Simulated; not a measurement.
How long does r²SCAN take for AlSi2NH7?

AlSi2NH7 has 11 atoms, and is taken here with a charge of +1 and with spin multiplicity 1. A run at the r²SCAN-D4/def2-SVP level (103 basis functions) needed 1.0 s, on 2 threads of an Intel Xeon 6975P-C (Granite Rapids).

Neighbour distances include: Al–Si 2.53 to 2.60 Å, Si–N 1.71 to 1.76 Å, Si–H 1.48 Å, Al–H 1.54 to 1.65 Å. No bond of normal length joins AlSi2NH5, H and H, which come within 0.83 Å. Single points, computed with an electronic-structure code. Each one ran with 2 threads of an Intel Xeon 6975P-C (Granite Rapids).

Method     Basis                     Energy (hartree)  HOMO–LUMO gap (eV)  Wall time  Notes
r²SCAN-D4  def2-SVP (103 functions)  −879.59134        2.60                1.0 s      no search from other starts
HF         STO-3G (39 functions)     −867.75763        –                   0.12 s

No cost ratio is given, since the runs differ in settings.

The r²SCAN-D4/def2-SVP run was launched with:
    dft run input.yaml --threads 2 --pin off --max-ram 4350MiB --events-out events.jsonl --progress --plain --runs-dir runs

Each time is the wall time of a single run on a shared host, where other jobs can slow it. The program was a development build of December 2026, and later builds may differ in speed. Unless noted, its times include a search for a lower state from other starts. Results belong to these settings; their convergence is not shown here.
